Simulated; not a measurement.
# Timings for GaNH2F: PBE, CCSD(T) and more

GaNH2F has 5 atoms, and is taken here as neutral and with spin multiplicity 2. A run at the CCSD(T)/def2-SVP level (70 basis functions) finished in 11 s, on 1 thread of an Arm Neoverse V2.

Neighbour distances: Ga–F 1.77 Å, Ga–N 1.84 Å, N–H 1.02 Å. Single points, run with an electronic-structure code. Settings: def2-SVP (70 functions); unrestricted. Each one ran with 1 thread of an Arm Neoverse V2.

| Method | Energy (hartree) | Correlation energy (hartree) | Wall time | Notes |
| --- | --- | --- | --- | --- |
| BLYP | −2080.35089 | – | 2.1 s |  |
| PBE | −2079.85504 | – | 1.9 s |  |
| r²SCAN | −2080.22883 | – | 5.1 s |  |
| HF | −2077.96389 | – | 0.88 s |  |
| B3LYP | −2080.35549 | – | 2.9 s |  |
| PBE0-D4 | −2079.89696 | – | 2.8 s |  |
| ωB97M-V | −2080.15390 | – | 14 s |  |
| B2PLYP | −2079.80988 | – | 4.2 s | 11 frozen orbitals |
| MP2 | −2078.51792 | −0.55404 | 0.95 s | 11 frozen orbitals |
| RPA@PBE | −2078.73738 | −0.82464 | 3.3 s | 11 frozen orbitals |
| CCSD(T) | −2078.53414 | −0.57026 | 11 s | 11 frozen orbitals |

No ratio to PBE is drawn for the higher levels, because of different settings or searches for a lower state. MP2 gives 97 % of the correlation energy of CCSD(T).

The CCSD(T) run was launched with `dft run job.yaml --threads 1 --pin off --max-ram 3480MiB --events-out events.jsonl --progress --plain --runs-dir runs`.

Each time is the wall time of a single run on a host shared with other jobs, which makes it rough. The times of the program are those of a development build of December 2026. Unless noted, its times include a search for a lower state from other starts. The results hold for the settings shown, and need not be converged.
